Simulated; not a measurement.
# What r²SCAN and CCSD(T) cost for C5H2ClF3O

C5H2ClF3O (SMILES FC(F)(F)c1cocc1Cl) has 12 atoms, and is taken here as neutral and with spin multiplicity 1. A run at the CCSD(T)/def2-SVP level (154 basis functions) needed 3.0 min, on 2 threads of an Intel Xeon at 2.5 GHz (Skylake/Cascade Lake).

Neighbour distances include: C–Cl 1.72 Å, C–F 1.34 to 1.35 Å, C–O 1.35 to 1.36 Å, C–C 1.37 to 1.49 Å. Single points, computed with an electronic-structure code. Each run used 2 threads of an Intel Xeon at 2.5 GHz (Skylake/Cascade Lake).

| Method | Basis | Energy (hartree) | Correlation energy (hartree) | Wall time | Notes |
| --- | --- | --- | --- | --- | --- |
| MP2 | def2-TZVPP (349 functions) | −1025.33657 | −1.93634 | 51 s | 14 frozen orbitals |
| CCSD(T) | def2-SVP (154 functions) | −1024.15432 | −1.58971 | 3.0 min | 14 frozen orbitals |

No cost ratio is given, since the runs differ in settings.

Another geometry was used too. Neighbour distances include: C–Cl 1.70 Å, C–F 1.34 Å, C–O 1.33 to 1.34 Å, C–C 1.37 to 1.49 Å. Single point, computed with an electronic-structure code. Settings: def2-SVP (154 functions); no search from other starts. r²SCAN-D4 took 6.6 s on 2 threads of an Intel Xeon at 2.5 GHz (Skylake/Cascade Lake). Result: energy −1025.80303 hartree, HOMO–LUMO gap 5.09 eV.

The CCSD(T)/def2-SVP run was launched with `dft run input.yaml --threads 2 --pin off --max-ram 5220MiB --events-out events.jsonl --progress --plain --runs-dir runs`.

Times are wall-clock times, each measured once on a host shared with other jobs, which makes it rough. The times of the program are those of a development build of December 2026. Unless noted, its times include a search for a lower state from other starts. The results hold for the settings shown, and need not be converged.
